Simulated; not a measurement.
# The cost of calculations on C2H5GeO

C2H5GeO (SMILES [CH]=[CH][GeH2][OH]) has 9 atoms, and is taken here as neutral and with spin multiplicity 2. A run at the CCSD(T)/def2-TZVPP level (211 basis functions) needed 6.5 min, on 4 threads of an Arm Neoverse V2. Every run below took under ten minutes.

Neighbour distances include: Ge–O 1.78 Å, Ge–C 1.95 Å, C–C 1.30 Å, Ge–H 1.53 to 1.54 Å. Single points, computed with an electronic-structure code. Settings: unrestricted. Each run used 4 threads of an Arm Neoverse V2.

| Method | Basis | Energy (hartree) | Correlation energy (hartree) | Dipole (D) | Wall time | Notes |
| --- | --- | --- | --- | --- | --- | --- |
| LDA | def2-TZVPP (211 functions) | −2226.97087 | – | – | 1.4 s |  |
| revPBE-D4 | def2-TZVPP (211 functions) | −2231.23465 | – | – | 2.5 s |  |
| B97M-V | def2-TZVPP (211 functions) | −2231.01597 | – | – | 13 s |  |
| r²SCAN-D4 | def2-TZVPP (211 functions) | −2231.33434 | – | 1.68 | 6.5 s | also forces |
| HSE06-D4 | def2-TZVPP (211 functions) | −2230.97919 | – | – | 4.2 s |  |
| LC-ωPBE | def2-TZVPP (211 functions) | −2231.05079 | – | – | 3.8 s |  |
| PBE0-D4 | def2-TZVPP (211 functions) | −2230.98716 | – | – | 3.9 s |  |
| PBE-QIDH | def2-TZVPP (211 functions) | −2230.63122 | – | – | 6.5 s | 12 frozen orbitals |
| MP2 | def2-QZVPP (410 functions) | −2230.00952 | −1.08121 | – | 33 s | 12 frozen orbitals |
| RPA@PBE | def2-TZVPP (211 functions) | −2230.08888 | −1.27684 | – | 5.5 s | 12 frozen orbitals |
| CCSD(T) | def2-TZVPP (211 functions) | −2229.72630 | −0.84715 | – | 6.5 min | 12 frozen orbitals |

No ratio to LDA/def2-TZVPP is drawn for the higher levels, because of different settings or searches for a lower state. ⟨S²⟩ of the unrestricted determinant reaches 0.91, against 0.75 for a pure spin state.

The CCSD(T)/def2-TZVPP run was launched with `dft run in.yaml --threads 4 --pin off --events-out ev --progress --plain --max-ram 10444MiB`.

Each time is the wall time of a single run on a shared host, where other jobs can slow it. The program was a development build of December 2026, and later builds may differ in speed. Unless noted, its times include a search for a lower state from other starts. The results hold for the settings shown, and need not be converged.
